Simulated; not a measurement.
# How long does CCSD(T) take for C2H6Cl4Ge2N2?

C2H6Cl4Ge2N2 has 16 atoms, and is taken here as neutral and with spin multiplicity 1. A run at the CCSD(T)/def2-SVP level (222 basis functions) needed 7.0 s, on one NVIDIA H100 GPU and 2 threads of an AMD EPYC 7R13 (Zen 3), building on an earlier run. Every run below took under ten seconds.

Neighbour distances include: Ge–Ge 2.67 Å, Ge–Cl 2.16 to 2.17 Å, Ge–N 1.85 Å, C–N 1.45 Å. Single points, computed with an electronic-structure code. Settings: no search from other starts.

| Method | Basis | Energy (hartree) | Correlation energy (hartree) | HOMO–LUMO gap (eV) | Dipole (D) | Wall time | Hardware | Notes |
| --- | --- | --- | --- | --- | --- | --- | --- | --- |
| PBE-D3(BJ)-ATM | 6-31G* (204 functions) | −6182.12152 | – | – | 0.10 | 7.5 s | 2 threads, AMD EPYC 7R13 (Zen 3) | also forces |
| r²SCAN-D4 | def2-TZVP (404 functions) | −6184.25136 | – | 3.63 | – | 2.7 s | 1 × NVIDIA H100 + 2 threads, AMD EPYC 7R13 (Zen 3) | density fitting; started from an earlier run |
| HF | 6-31G (154 functions) | −6176.15729 | – | 12.26 | – | 4.9 s | 2 threads, AMD EPYC 7R13 (Zen 3) |  |
| LC-ωPBE | def2-TZVP (404 functions) | −6183.30813 | – | 10.51 | – | 2.5 s | 1 × NVIDIA H100 + 2 threads, AMD EPYC 7R13 (Zen 3) | density fitting; started from an earlier run |
| PBE0-D4 | def2-TZVP (404 functions) | −6183.16036 | – | 5.47 | – | 2.4 s | 1 × NVIDIA H100 + 2 threads, AMD EPYC 7R13 (Zen 3) | density fitting; started from an earlier run |
| ωB97M-V | def2-TZVP (404 functions) | −6184.09825 | – | 9.76 | 0.06 | 7.5 s | 1 × NVIDIA H100 + 2 threads, AMD EPYC 7R13 (Zen 3) | density fitting; started from an earlier run; also forces |
| B2PLYP | def2-TZVP (404 functions) | −6183.06812 | – | – | – | 3.2 s | 1 × NVIDIA H100 + 2 threads, AMD EPYC 7R13 (Zen 3) | 42 frozen orbitals; density fitting; started from an earlier run |
| MP2 | def2-TZVP (404 functions) | −6179.17645 | −1.97181 | – | – | 2.3 s | 1 × NVIDIA H100 + 2 threads, AMD EPYC 7R13 (Zen 3) | 42 frozen orbitals; started from an earlier run |
| RPA@PBE | def2-TZVP (404 functions) | −6180.16329 | −3.11323 | – | – | 5.5 s | 1 × NVIDIA H100 + 2 threads, AMD EPYC 7R13 (Zen 3) | 42 frozen orbitals; started from an earlier run |
| CCSD(T) | def2-SVP (222 functions) | −6177.52685 | −1.69787 | – | – | 7.0 s | 1 × NVIDIA H100 + 2 threads, AMD EPYC 7R13 (Zen 3) | 42 frozen orbitals; started from an earlier run |

No ratio to PBE-D3(BJ)-ATM/6-31G* is drawn for the higher levels, since the runs differ in hardware and settings.

The CCSD(T)/def2-SVP run was launched with `dft run in.yaml --threads 2 --pin off --events-out ev --progress --plain --max-ram 31744MiB --backend cuda --devices 0, --max-vram 18GiB`.

Each time is the wall time of a single run on a host shared with other jobs, which makes it rough. Other jobs may have used the GPU too. The times of the program are those of a development build of December 2026. The results hold for the settings shown, and need not be converged.
